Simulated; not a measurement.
How long does CCSD(T) take for CH2OSSi?

CH2OSSi has 6 atoms, and is taken here as neutral and with spin multiplicity 1. A run at the CCSD(T)/def2-TZVPP level (174 basis functions) needed 66 s, on 2 threads of an Arm Neoverse N1. Every run below took under five minutes.

Neighbour distances include: S–O 1.46 Å, C–S 1.62 Å, Si–C 1.86 Å, Si–H 1.53 Å. Single points, computed with an electronic-structure code. Settings: def2-TZVPP (174 functions). Each run used 2 threads of an Arm Neoverse N1.

Method     Energy (hartree)  Correlation energy (hartree)  HOMO–LUMO gap (eV)  Wall time  Notes
PBE-D4     −801.76351        –                             –                   3.0 s
r²SCAN-D4  −802.08174        –                             –                   7.0 s
B3LYP-D4   −802.24013        –                             –                   4.8 s
PBE0-D4    −801.80799        –                             3.53                4.6 s
ωB97M-V    −802.11642        –                             –                   15 s
CCSD(T)    −801.05688        −0.74365                      –                   66 s       12 frozen orbitals

With matching settings and hardware, r²SCAN-D4 took about 2.4 times as long as PBE-D4, ωB97M-V about 4.9 times and CCSD(T) about 22 times.

The CCSD(T) run was launched with:
    dft run in.yaml --threads 2 --pin off --events-out ev --progress --plain --max-ram 4352MiB

Each time is the wall time of a single run on a shared host, where other jobs can slow it. The times of the program are those of a development build of December 2026. Unless noted, its times include a search for a lower state from other starts. The results hold for the settings shown, and need not be converged.
